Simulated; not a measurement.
# What PBE and r²SCAN cost for TmHg3Ga3As2N4

The system is a crystal of composition TmHg3Ga3As2N4. A run at the r²SCAN level (13 atoms, 4×4×4 k mesh) finished in 2.1 min, on 8 threads of an Intel Xeon 6975P-C (Granite Rapids). Every run below took under five minutes.

Cell: 13 atoms, space group P-62m, edges of 7.092, 7.092 and 6.284 Å, angles of 90°, 90° and 120°, 21.06 Å³ per atom. Single points with forces and stress, computed with an electronic-structure code. Settings: a 4×4×4 k mesh. Each run used 8 threads of an Intel Xeon 6975P-C (Granite Rapids).
- PBE (plane waves to 420 eV with PAW; no spin polarisation): 5.3 s; no gap, pressure −0.1 GPa, largest force 0.216 eV/Å
- r²SCAN (plane waves to 500 eV with PAW; spin-polarised; also populations and fields on a grid): 2.1 min; no gap, pressure −2.2 GPa, net moment 1.49 μB

No ratio is drawn from the two times, since the runs differ in settings.

The r²SCAN run was launched with `dft run input.yaml --threads 8 --pin off --max-ram 14336MiB --backend cpu --events-out ev --progress --plain --runs-dir out`.

Times are wall-clock times, each measured once on a shared host, where other jobs can slow it. The times of the program are those of a development build of December 2026. With spin, its times can include a search for a lower state. Some runs may not have reached the lowest state. The results hold for the settings shown, and need not be converged.
